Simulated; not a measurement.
# The cost of calculations on C3H6OSe

C3H6OSe (SMILES CC([SeH])C=O) has 11 atoms, and is taken here as neutral and with spin multiplicity 1. A run at the CCSD(T)/def2-SVP level (118 basis functions) needed 20 s, on 2 threads of an Intel Xeon at 2.7 GHz.

Neighbour distances include: C–Se 2.00 Å, C–O 1.22 Å, C–C 1.52 Å, Se–H 1.49 Å. Single points, computed with an electronic-structure code. Hardware for each run: 2 threads of an Intel Xeon at 2.7 GHz.
- MP2 (def2-TZVPP, 256 functions; 13 frozen orbitals): 11 s; energy −2592.87688 hartree, correlation energy −1.01379 hartree
- CCSD(T) (def2-SVP, 118 functions; 13 frozen orbitals): 20 s; energy −2592.24919 hartree, correlation energy −0.90435 hartree

No ratio is drawn from the two times, since the runs differ in settings.

Another geometry was used too. Neighbour distances include: C–Se 2.01 Å, C–O 1.20 Å, C–C 1.50 to 1.51 Å, Se–H 1.45 Å. Single point, run with an electronic-structure code. Settings: def2-SVP (118 functions); no search from other starts. r²SCAN-D4 took 2.4 s on 2 threads of an Intel Xeon at 2.7 GHz. Result: energy −2594.13954 hartree.

The CCSD(T)/def2-SVP run was launched with `dft run input.yaml --threads 2 --pin off --max-ram 4350MiB --events-out events.jsonl --progress --plain --runs-dir runs`.

Each time is the wall time of a single run on a host shared with other jobs, which makes it rough. The times of the program are those of a development build of December 2026. Unless noted, its times include a search for a lower state from other starts. Results belong to these settings; their convergence is not shown here.
